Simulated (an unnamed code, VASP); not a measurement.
# Timings for Al12N11F: HSE06 and more

The system is a supercell of composition Al12N11F with a charge of −1 per cell. A run at the HSE06 level (24 atoms, 1×1×1 shifted k mesh) needed 5.4 s in the unnamed code, on one NVIDIA H100 GPU and 4 threads of an AMD EPYC 7R13 (Zen 3).

Cell: 24 atoms, edges of 6.191, 6.191 and 9.287 Å, angles of 60°, 10.49 Å³ per atom. Single points with forces, populations and analysis of states, run with the unnamed code. Settings: a 1×1×1 shifted k mesh; spin-polarised; symmetry off.

| Method | Basis | Gap (eV) | Largest force (eV/Å) | Net moment (μB) | Wall time | Hardware |
| --- | --- | --- | --- | --- | --- | --- |
| r²SCAN | PAW, 500 eV | 1.01 | 0.454 | 1.00 | 16 s | 4 threads, AMD EPYC 7R13 (Zen 3) |
| HSE06 | PAW, 420 eV | 1.37 | 0.299 | 1.00 | 5.4 s | 1 × NVIDIA H100 + 4 threads, AMD EPYC 7R13 (Zen 3) |

No cost ratio is given, since the runs differ in hardware and settings. At one k point in this cell, the results of HSE06 may be off.

Starting cell: 24 atoms, edges of 6.191, 6.191 and 9.287 Å, angles of 60°, 10.49 Å³ per atom. Its atoms' positions may differ from those above. Relaxation of the atoms, run with VASP 6.6.1. Further output: populations. Settings: plane waves to 520 eV with PAW (Al, F, N); a 1×1×1 shifted k mesh; spin-polarised; symmetry off; PBEsol. Result: net moment 0.93 μB.

The HSE06 run was launched with `dft run in.yaml --threads 4 --pin off --max-ram 42750MiB --runs-dir r --events-out ev --progress --plain --backend cuda --devices 0, --max-vram 37GiB`.

Times are wall-clock times, each measured once on a host shared with other jobs, which makes it rough. Other jobs may have used the GPU too. The unnamed code was a development build of December 2026, and later builds may differ in speed. With spin, its times can include a search for a lower state. Gaps lie between the cell's highest filled and lowest empty level on the k mesh. The 1×1×1 mesh is coarse, and a denser one would cost more. Some runs may not have reached the lowest state. The results hold for the settings shown, and need not be converged.
